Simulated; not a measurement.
# Cd35PS36 at 3 levels of theory: results, times and hardware

The system is a supercell of composition Cd35PS36 with a charge of +3 per cell. A run at the HSE06 level (72 atoms, 1×1×1 shifted k mesh) needed 69 s, on one NVIDIA H100 GPU and 4 threads of an AMD EPYC 7R13 (Zen 3), building on an earlier run. Every run below took under five minutes.

Cell: 72 atoms, edges of 12.492, 12.492 and 13.535 Å, angles of 90°, 90° and 120°, 25.40 Å³ per atom. Single points with forces, run with an electronic-structure code. Settings: a 1×1×1 shifted k mesh; no spin polarisation. Hardware for each run: one NVIDIA H100 GPU and 4 threads of an AMD EPYC 7R13 (Zen 3).
- PBE (plane waves to 420 eV with PAW (an earlier set); started from an earlier run): 34 s; gap 1.82 eV, largest force 0.015 eV/Å
- r²SCAN (plane waves to 500 eV with PAW (an earlier set)): 31 s; gap 2.09 eV, largest force 0.180 eV/Å
- HSE06 (plane waves to 420 eV with PAW (an earlier set); started from an earlier run; also populations and analysis of states): 69 s; gap 2.80 eV, largest force 0.338 eV/Å

No ratio to PBE is drawn for r²SCAN or HSE06, since the runs differ in settings. The gap is 0.98 eV wider with HSE06 than with PBE.

Each time is the wall time of a single run on a shared host, where other jobs can slow it. Other jobs may have used the GPU too. The times of the program are those of a development build of December 2026. Gaps lie between the cell's highest filled and lowest empty level on the k mesh. The results hold for the settings shown, and need not be converged.
